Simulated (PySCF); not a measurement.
What PBE and CCSD(T) cost for SbHCl3F

SbHCl3F has 6 atoms, and is taken here as neutral and with spin multiplicity 1. A run at the CCSD(T)/def2-TZVP level (198 basis functions) took 11 min in PySCF, on 2 threads of an Intel Xeon 6975P-C (Granite Rapids).

Neighbour distances: Sb–Cl 2.33 to 2.37 Å, F–H 0.93 Å. No bond of normal length joins SbCl3 and HF, which come within 2.32 Å. Single points, computed with PySCF 2.14.0. Settings: density fitting; core potential. Each one ran with 2 threads of an Intel Xeon 6975P-C (Granite Rapids).

Method     Basis                       Energy (hartree)  Correlation energy (hartree)  HOMO–LUMO gap (eV)  Dipole (D)  Wall time  Notes
PBE-D4     def2-TZVPP (221 functions)  −1720.87622       –                             4.67                1.64        13 s
SVWN5      def2-TZVPP (221 functions)  −1716.09630       –                             4.59                1.57        9.0 s
r²SCAN-D4  def2-TZVPP (221 functions)  −1721.49069       –                             5.11                1.69        20 s
B3LYP-D4   def2-TZVPP (221 functions)  −1721.66251       –                             6.13                1.78        11 s
PBE0-D4    def2-TZVPP (221 functions)  −1720.98857       –                             6.54                1.72        10 s
ωB97M-V    def2-TZVPP (221 functions)  −1721.39335       –                             10.42               1.76        49 s
B2PLYP     def2-TZVPP (221 functions)  −1720.87259       –                             –                   –           10 s       20 frozen orbitals
MP2        def2-TZVPP (221 functions)  −1719.16893       −1.17887                      –                   –           3.6 s      20 frozen orbitals
CCSD(T)    def2-TZVP (198 functions)   −1719.23351       −1.24555                      –                   –           11 min     20 frozen orbitals

With matching settings and hardware, ωB97M-V/def2-TZVPP took about 3.7 times as long as PBE-D4/def2-TZVPP, B2PLYP/def2-TZVPP about 0.77 times and MP2/def2-TZVPP about 0.27 times. A ratio under one can come from fewer iterations or a quieter host. No ratio to PBE-D4/def2-TZVPP is drawn for CCSD(T)/def2-TZVP, since the runs differ in settings.

The CCSD(T)/def2-TZVP run was launched with:
    python input.py

Times are wall-clock times, each measured once on a shared host, where other jobs can slow it. The results hold for the settings shown, and need not be converged.
